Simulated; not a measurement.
# How long does PBE0 take for CHGeI?

CHGeI has 4 atoms, and is taken here as neutral and with spin multiplicity 3, which need not be its ground state. A run at the PBE0/def2-TZVPD level (159 basis functions) needed 18 s, on 1 thread of an Arm Neoverse V1.

Neighbour distances: Ge–I 3.05 Å, C–I 2.18 Å, Ge–C 1.80 Å, C–H 1.09 Å. Single point, computed with an electronic-structure code. Settings: def2-TZVPD (159 functions); unrestricted; core potential. PBE0 took 18 s on 1 thread of an Arm Neoverse V1. Result: energy −2413.01343 hartree.

Another geometry was used too. Neighbour distances: Ge–I 2.77 Å, C–I 2.22 Å, Ge–C 1.81 Å, C–H 1.07 Å. Single point, run with an electronic-structure code. Settings: def2-SVP (77 functions); unrestricted; no search from other starts; core potential. r²SCAN-D4 took 8.7 s on 1 thread of an Arm Neoverse V1. Result: energy −2413.06101 hartree.

The PBE0/def2-TZVPD run was launched with `dft run input.yaml --threads 1 --pin off --max-ram 2610MiB --events-out events.jsonl --progress --plain --runs-dir runs`.

Times are wall-clock times, each measured once on a host shared with other jobs, which makes it rough. The times of the program are those of a development build of December 2026. Unless noted, its times include a search for a lower state from other starts. Results belong to these settings; their convergence is not shown here.
